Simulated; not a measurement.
# Timings for Ag4F4: PBE, PBE-QIDH and more

Ag4F4 has 8 atoms, and is taken here with a charge of −1 and with spin multiplicity 2. A run at the PBE-QIDH/def2-TZVPD level (320 basis functions) took 86 s, on 4 threads of an Arm Neoverse N1, building on an earlier run.

Neighbour distances: Ag–Ag 3.13 to 3.14 Å, Ag–F 2.30 Å. Single points, run with an electronic-structure code. Settings: def2-TZVPD (320 functions); unrestricted; no search from other starts; core potential. Each run used 4 threads of an Arm Neoverse N1.
- PBE-D4 (started from an earlier run): 22 s; energy −987.39554 hartree
- PBE0-D4: 53 s; energy −987.29931 hartree
- PBE-QIDH (4 frozen orbitals; started from an earlier run): 86 s; energy −986.75557 hartree

No ratio to PBE-D4 is drawn for PBE0-D4 or PBE-QIDH, because of different settings or a start from an earlier run. The highest filled level lies above zero in at least one run, where the extra charge is then held only by the finite basis.

The PBE-QIDH run was launched with `dft run in.yaml --threads 4 --pin off --events-out ev --progress --plain --max-ram 8704MiB`.

Times are wall-clock times, each measured once on a host shared with other jobs, which makes it rough. The times of the program are those of a development build of December 2026. The results hold for the settings shown, and need not be converged.
